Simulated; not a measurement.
C3H11BSi: results and run times by method

C3H11BSi (SMILES BC(C)C[SiH3]) has 16 atoms, and is taken here as neutral and with spin multiplicity 1. A run at the CCSD(T)/def2-SVP level (129 basis functions) took 7.5 s, on 2 threads of an Intel Xeon 6975P-C (Granite Rapids). Every run below took under ten seconds.

Neighbour distances include: Si–C 1.89 Å, C–C 1.53 to 1.54 Å, B–C 1.55 Å, Si–H 1.49 to 1.50 Å. Single points, computed with an electronic-structure code. Hardware for each run: 2 threads of an Intel Xeon 6975P-C (Granite Rapids).

Method   Basis                       Energy (hartree)  Correlation energy (hartree)  Wall time  Notes
MP2      def2-TZVPP (320 functions)  −434.42177        −0.76281                      6.3 s      9 frozen orbitals
CCSD(T)  def2-SVP (129 functions)    −434.12543        −0.72262                      7.5 s      9 frozen orbitals

No cost ratio is given, since the runs differ in settings.

Another geometry was used too. Neighbour distances include: Si–C 1.90 Å, C–C 1.53 to 1.54 Å, B–C 1.57 Å, Si–H 1.47 Å. Single point, computed with an electronic-structure code. Settings: def2-SVP (129 functions); no search from other starts. r²SCAN-D4 took 2.9 s on 2 threads of an Arm Neoverse V1. Result: energy −434.91928 hartree.

The CCSD(T)/def2-SVP run was launched with:
    dft run input.yaml --threads 2 --pin off --max-ram 5220MiB --events-out events.jsonl --progress --plain --runs-dir runs

Each time is the wall time of a single run on a host shared with other jobs, which makes it rough. The program was a development build of December 2026, and later builds may differ in speed. Unless noted, its times include a search for a lower state from other starts. The results hold for the settings shown, and need not be converged.
